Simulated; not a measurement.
# C3H7FOSi at 8 levels of theory: results, times and hardware

C3H7FOSi (SMILES CC([SiH3])=C(O)F) has 13 atoms, and is taken here as neutral and with spin multiplicity 1. A run at the CCSD(T)/def2-TZVPP level (295 basis functions) needed 7.0 s, on one NVIDIA H100 GPU and 2 threads of an AMD EPYC 7R13 (Zen 3). Every run below took under ten seconds.

Neighbour distances include: Si–C 1.85 Å, C–F 1.32 Å, C–O 1.33 Å, C–C 1.34 to 1.51 Å. Single points, computed with an electronic-structure code. Each run used one NVIDIA H100 GPU and 2 threads of an AMD EPYC 7R13 (Zen 3).

| Method | Basis | Energy (hartree) | Correlation energy (hartree) | HOMO–LUMO gap (eV) | Dipole (D) | Wall time | Notes |
| --- | --- | --- | --- | --- | --- | --- | --- |
| PBE-D4 | def2-TZVPP (295 functions) | −582.72820 | – | 4.96 | 1.28 | 3.0 s | also forces |
| r²SCAN-D4 | def2-TZVPP (295 functions) | −583.02936 | – | 5.43 | 1.33 | 3.5 s | also forces |
| B3LYP-D4 | def2-TZVPP (295 functions) | −583.24486 | – | 6.63 | 1.49 | 3.4 s | also forces |
| PBE0-D4 | def2-TZVPP (295 functions) | −582.76924 | – | 7.09 | – | 3.2 s |  |
| ωB97X-V | def2-TZVPP (295 functions) | −583.06343 | – | 11.35 | – | 4.1 s |  |
| B2PLYP | def2-TZVPP (295 functions) | −582.86829 | – | – | – | 3.8 s | 10 frozen orbitals |
| MP2 | def2-QZVPP (565 functions) | −582.23550 | −1.19001 | – | – | 4.6 s | 10 frozen orbitals |
| CCSD(T) | def2-TZVPP (295 functions) | −582.21638 | −1.19295 | – | – | 7.0 s | 10 frozen orbitals |

No ratio to PBE-D4/def2-TZVPP is drawn for the higher levels, because of different settings or a GPU on a shared host.

The CCSD(T)/def2-TZVPP run was launched with `dft run in.yaml --threads 2 --pin off --events-out ev --progress --plain --max-ram 22528MiB --backend cuda --devices 0, --max-vram 18GiB`.

Times are wall-clock times, each measured once on a shared host, where other jobs can slow it. Other jobs may have used the GPU too. The program was a development build of December 2026, and later builds may differ in speed. Unless noted, its times include a search for a lower state from other starts. The results hold for the settings shown, and need not be converged.
